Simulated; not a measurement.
C3H2FNO: results and run times by method

C3H2FNO (SMILES Fc1cocn1) has 8 atoms, and is taken here as neutral and with spin multiplicity 1. A run at the CCSD(T)/def2-SVP level (94 basis functions) took 8.4 s, on 2 threads of an Arm Neoverse V2.

Neighbour distances include: C–F 1.32 Å, C–O 1.35 to 1.37 Å, C–N 1.30 to 1.36 Å, C–C 1.37 Å. Single points, computed with an electronic-structure code. Each one ran with 2 threads of an Arm Neoverse V2.

Method   Basis                       Energy (hartree)  Correlation energy (hartree)  Wall time  Notes
MP2      def2-TZVPP (214 functions)  −344.75547        −1.13751                      4.8 s      6 frozen orbitals
CCSD(T)  def2-SVP (94 functions)     −344.16715        −0.95900                      8.4 s      6 frozen orbitals

No ratio is drawn from the two times, since the runs differ in settings.

Another geometry was used too. Neighbour distances include: C–F 1.32 Å, C–O 1.33 to 1.35 Å, C–N 1.29 to 1.36 Å, C–C 1.36 Å. Single point, computed with an electronic-structure code. Settings: def2-SVP (94 functions); no search from other starts. r²SCAN-D4 took 1.4 s on 2 threads of an Arm Neoverse V2. Result: energy −344.87342 hartree, HOMO–LUMO gap 5.20 eV.

The CCSD(T)/def2-SVP run was launched with:
    dft run input.yaml --threads 2 --pin off --max-ram 5220MiB --events-out events.jsonl --progress --plain --runs-dir runs

Times are wall-clock times, each measured once on a host shared with other jobs, which makes it rough. The times of the program are those of a development build of December 2026. Unless noted, its times include a search for a lower state from other starts. The results hold for the settings shown, and need not be converged.
